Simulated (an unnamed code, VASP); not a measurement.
WAg2O4: results and run times by method

The system is a crystal of composition WAg2O4. A relaxation of cell and atoms at the r²SCAN+rVV10 level (7 atoms, 6×6×4 k mesh) needed 2.0 min in the unnamed code, on 4 threads of an Arm Neoverse V1.

Starting cell: 7 atoms, space group Cm, edges of 5.722, 5.722 and 5.724 Å, angles of 113.1°, 113.1° and 39°, 15.32 Å³ per atom. Relaxation of cell and atoms, run with the unnamed code. Settings: plane waves to 500 eV with PAW; a 6×6×4 k mesh; no spin polarisation. r²SCAN+rVV10 took 2.0 min on 4 threads of an Arm Neoverse V1. Result: relaxed volume 15.44 Å³/atom, gap 1.58 eV.

The cell is the same as at the start above. Single point with forces and stress, computed with VASP 6.6.1. Settings: plane waves to 600 eV with PAW (Ag, O, W_sv); a 6×6×4 k mesh; no spin polarisation; PBEsol. Result: gap 1.18 eV, pressure 1.0 GPa, largest force 0.401 eV/Å.

The r²SCAN+rVV10 run was launched with:
    dft run input.yaml --threads 4 --pin off --max-ram 4608MiB --backend cpu --events-out ev --progress --plain --runs-dir out

Times are wall-clock times, each measured once on a shared host, where other jobs can slow it. The times of the unnamed code are those of a development build of December 2026. Gaps are read on the k mesh, which can miss the band edges. The results hold for the settings shown, and need not be converged.
